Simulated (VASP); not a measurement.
# TlAlF4 at 2 levels of theory: results, times and hardware

The system is a disordered cell of composition TlAlF4. A run at the r²SCAN level (6 atoms, 4×4×4 shifted k mesh) finished in 4.2 min in VASP, with 1 MPI rank on an Intel Xeon Platinum 8375C (Ice Lake).

Cell: 6 atoms, edges of 4.735, 4.596 and 4.135 Å, angles of 87.7°, 92.7° and 97.9°, 14.83 Å³ per atom. Single point with forces, stress and fields on a grid, run with VASP 6.6.1. Settings: plane waves to 580 eV with PAW (Al, F, Tl_d); a 4×4×4 shifted k mesh; no spin polarisation. r²SCAN took 4.2 min with 1 MPI rank on an Intel Xeon Platinum 8375C (Ice Lake). Result: no gap, pressure −0.5 GPa, largest force 4.774 eV/Å.

The forces show that the atoms are well away from equilibrium. The time of r²SCAN includes a first step with PBE, which took 73 s.

Another structure of this composition: 6 atoms, edges of 4.130, 5.731 and 4.059 Å, angles of 79.7°, 81.4° and 72.4°, 14.94 Å³ per atom. Single point with forces, stress and fields on a grid, computed with VASP 6.6.1. Settings: plane waves to 520 eV with PAW (Al, F, Tl_d); a 4×3×4 k mesh; no spin polarisation. PBE took 69 s with 1 MPI rank on an Intel Xeon Platinum 8259CL (Cascade Lake). Result: no gap, pressure −0.8 GPa, largest force 4.450 eV/Å.

The forces show that the atoms are well away from equilibrium.

Each step of the r²SCAN run was launched with `mpirun -np 1 vasp_std > vasp.out`.

Each time is the wall time of a single run on a host shared with other jobs, which makes it rough. The results hold for the settings shown, and need not be converged.
